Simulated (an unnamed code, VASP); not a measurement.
# Pt14Cu at 2 levels of theory: results, times and hardware

The system is a slab of composition Pt14Cu. A relaxation of the atoms at the r²SCAN level (15 atoms, 6×6×1 k mesh) finished in 68 s in the unnamed code, on 4 threads of an Intel Xeon 6975P-C (Granite Rapids).

Starting cell: 15 atoms, edges of 4.825, 4.825 and 21.099 Å, angles of 90°, 90° and 120°. Relaxation of the atoms, computed with the unnamed code. Settings: plane waves to 500 eV with PAW (an earlier set); a 6×6×1 k mesh; no spin polarisation. r²SCAN took 68 s on 4 threads of an Intel Xeon 6975P-C (Granite Rapids). Result: no gap.

Another structure of this composition, at the start: 15 atoms, edges of 4.862, 4.862 and 21.168 Å, angles of 90°, 90° and 120°. Relaxation of the atoms, run with VASP 6.6.1. Settings: plane waves to 520 eV with PAW (Cu, Pt); a 6×6×1 k mesh; no spin polarisation; PBE. Result: no gap.

The r²SCAN run was launched with `dft run input.yaml --threads 4 --pin off --max-ram 10240MiB --backend cpu --events-out ev --progress --plain --runs-dir out`.

Times are wall-clock times, each measured once on a shared host, where other jobs can slow it. The times of the unnamed code are those of a development build of December 2026. The results hold for the settings shown, and need not be converged.
